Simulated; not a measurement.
SbH5Se at 10 levels of theory: results, times and hardware

SbH5Se (SMILES [SbH3].[SeH2]) has 7 atoms, and is taken here as neutral and with spin multiplicity 1. A run at the CCSD(T)/def2-TZVPPD level (198 basis functions) needed 80 s, on 4 threads of an Arm Neoverse V1. Every run below took under five minutes.

Neighbour distances: Sb–H 1.71 Å, Se–H 1.47 Å. No bond of normal length joins H2Se and SbH3, which come within 2.56 Å. Single points, computed with an electronic-structure code. Settings: core potential. Each one ran with 4 threads of an Arm Neoverse V1.

Method     Basis                        Energy (hartree)  Correlation energy (hartree)  HOMO–LUMO gap (eV)  Wall time  Notes
BLYP-D4    def2-TZVPPD (198 functions)  −2644.76430       –                             –                   1.7 s
PBE-D4     def2-TZVPPD (198 functions)  −2644.40548       –                             –                   1.4 s
B97M-V     def2-TZVPPD (198 functions)  −2644.34473       –                             –                   6.0 s
r²SCAN-D4  def2-TZVPPD (198 functions)  −2644.85873       –                             –                   3.0 s
HSE06-D4   def2-TZVPPD (198 functions)  −2644.49823       –                             –                   2.1 s
PBE0-D4    def2-TZVPPD (198 functions)  −2644.49817       –                             6.54                2.1 s
ωB97M-V    def2-TZVPPD (198 functions)  −2644.58266       –                             –                   6.0 s
B2PLYP     def2-TZVPPD (198 functions)  −2644.18430       –                             –                   3.9 s      13 frozen orbitals
MP2        def2-QZVPPD (351 functions)  −2643.23629       −1.20303                      –                   10 s       13 frozen orbitals
CCSD(T)    def2-TZVPPD (198 functions)  −2642.69048       −0.70643                      –                   80 s       13 frozen orbitals

With matching settings and hardware, ωB97M-V/def2-TZVPPD took about 4.5 times as long as PBE-D4/def2-TZVPPD, B2PLYP/def2-TZVPPD about 2.9 times and CCSD(T)/def2-TZVPPD about 59 times. No ratio to PBE-D4/def2-TZVPPD is drawn for MP2/def2-QZVPPD, since the runs differ in settings.

The CCSD(T)/def2-TZVPPD run was launched with:
    dft run in.yaml --threads 4 --pin off --events-out ev --progress --plain --max-ram 9574MiB

Each time is the wall time of a single run on a host shared with other jobs, which makes it rough. The program was a development build of December 2026, and later builds may differ in speed. Unless noted, its times include a search for a lower state from other starts. The results hold for the settings shown, and need not be converged.
